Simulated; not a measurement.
# Timings for LaIrGe3: PBE, r²SCAN and more

The system is a crystal of composition LaIrGe3. A relaxation of cell and atoms at the r²SCAN level (5 atoms, 12×12×12 k mesh) needed 59 s, on 4 threads of an AMD EPYC 9R45 (Zen 5). Every run below took under five minutes.

Starting cell: 5 atoms, space group I4mm, edges of 5.951 Å, angles of 136.1°, 136.1° and 63.8°, 19.98 Å³ per atom. Relaxations of cell and atoms, run with an electronic-structure code. Settings: no spin polarisation.
- PBE (plane waves to 420 eV with PAW; 8×8×8 mesh): 2.4 min on 1 thread of an Intel Xeon at 2.3 GHz; relaxed volume 20.36 Å³/atom, no gap
- revPBE (plane waves to 420 eV with PAW; 8×8×8 mesh): 2.0 min on 1 thread of an Intel Xeon at 2.3 GHz; relaxed volume 20.67 Å³/atom, no gap
- r²SCAN (plane waves to 500 eV with PAW; 12×12×12 mesh): 59 s on 4 threads of an AMD EPYC 9R45 (Zen 5); relaxed volume 19.99 Å³/atom, no gap

No ratio to PBE is drawn for r²SCAN, since the runs differ in hardware and settings.

The r²SCAN run was launched with `dft run input.yaml --threads 4 --pin off --max-ram 10240MiB --backend cpu --events-out ev --progress --plain --runs-dir out`.

Times are wall-clock times, each measured once on a host shared with other jobs, which makes it rough. The program was a development build of December 2026, and later builds may differ in speed. The results hold for the settings shown, and need not be converged.
